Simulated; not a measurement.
# Zn2O2 at 10 levels of theory: results, times and hardware

Zn2O2 has 4 atoms, and is taken here as neutral and with spin multiplicity 3, which need not be its ground state. A run at the RPA@PBE/def2-TZVP level (158 basis functions) took 8.0 s, on 2 threads of an Arm Neoverse V1, building on an earlier run.

Neighbour distances: Zn–Zn 2.57 Å, Zn–O 2.21 Å, O–O 1.27 Å. Single points, computed with an electronic-structure code. Settings: unrestricted; no search from other starts. Hardware for each run: 2 threads of an Arm Neoverse V1.

| Method | Basis | Energy (hartree) | Correlation energy (hartree) | Wall time | Notes |
| --- | --- | --- | --- | --- | --- |
| BLYP-D4 | def2-TZVP (158 functions) | −3709.37387 | – | 4.5 s | started from an earlier run |
| PBE-D4 | def2-TZVP (158 functions) | −3708.51941 | – | 4.5 s | started from an earlier run |
| r²SCAN-D4 | def2-TZVP (158 functions) | −3709.08545 | – | 11 s | started from an earlier run |
| HF | STO-3G (46 functions) | −3662.52301 | – | 4.8 s |  |
| B3LYP-D4 | def2-TZVP (158 functions) | −3709.29226 | – | 8.0 s | started from an earlier run |
| HSE06-D4 | def2-TZVP (158 functions) | −3708.51822 | – | 8.0 s | started from an earlier run |
| PBE0-D4 | def2-TZVP (158 functions) | −3708.52710 | – | 8.0 s | started from an earlier run |
| B2PLYP | def2-TZVP (158 functions) | −3708.47393 | – | 12 s | 20 frozen orbitals; started from an earlier run |
| MP2 | def2-TZVP (158 functions) | −3706.52142 | −1.25362 | 6.0 s | 20 frozen orbitals; started from an earlier run |
| RPA@PBE | def2-TZVP (158 functions) | −3706.87978 | −1.73493 | 8.0 s | 20 frozen orbitals; started from an earlier run |

No ratio to PBE-D4/def2-TZVP is drawn for the higher levels, because of a start from an earlier run. ⟨S²⟩ of the unrestricted determinant reaches 4.20, against 2.00 for a pure spin state.

The RPA@PBE/def2-TZVP run was launched with `dft run in.yaml --threads 2 --pin off --events-out ev --progress --plain --max-ram 4352MiB`.

Times are wall-clock times, each measured once on a shared host, where other jobs can slow it. The program was a development build of December 2026, and later builds may differ in speed. The results hold for the settings shown, and need not be converged.
